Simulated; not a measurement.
NaSr2LaTi4O12 at 2 levels of theory: results, times and hardware

The system is a crystal of composition NaSr2LaTi4O12. A run at the r²SCAN level (20 atoms, 5×5×5 k mesh) took 99 s, on 1 thread of an Arm Neoverse V2. Every run below took under five minutes.

Cell: 20 atoms, space group I4/mmm, edges of 8.781 Å, angles of 143.1°, 143.1° and 53.1°, 12.12 Å³ per atom. Single points with forces, stress, populations and field gradients, run with an electronic-structure code. Settings: a 5×5×5 k mesh; no spin polarisation. Each one ran with 1 thread of an Arm Neoverse V2.

Method  Basis        Gap (eV)  Pressure (GPa)  Largest force (eV/Å)  Wall time  Notes
PBE     PAW, 420 eV  1.89      −1.1            0.030                 57 s       also fields on a grid
r²SCAN  PAW, 500 eV  2.25      −5.0            0.029                 99 s

No cost ratio is given, since the runs differ in settings.

The r²SCAN run was launched with:
    dft run input.yaml --threads 1 --pin off --max-ram 2560MiB --backend cpu --events-out ev --progress --plain --runs-dir out

Times are wall-clock times, each measured once on a host shared with other jobs, which makes it rough. The program was a development build of December 2026, and later builds may differ in speed. Gaps are read on the k mesh, which can miss the band edges. Results belong to these settings; their convergence is not shown here.
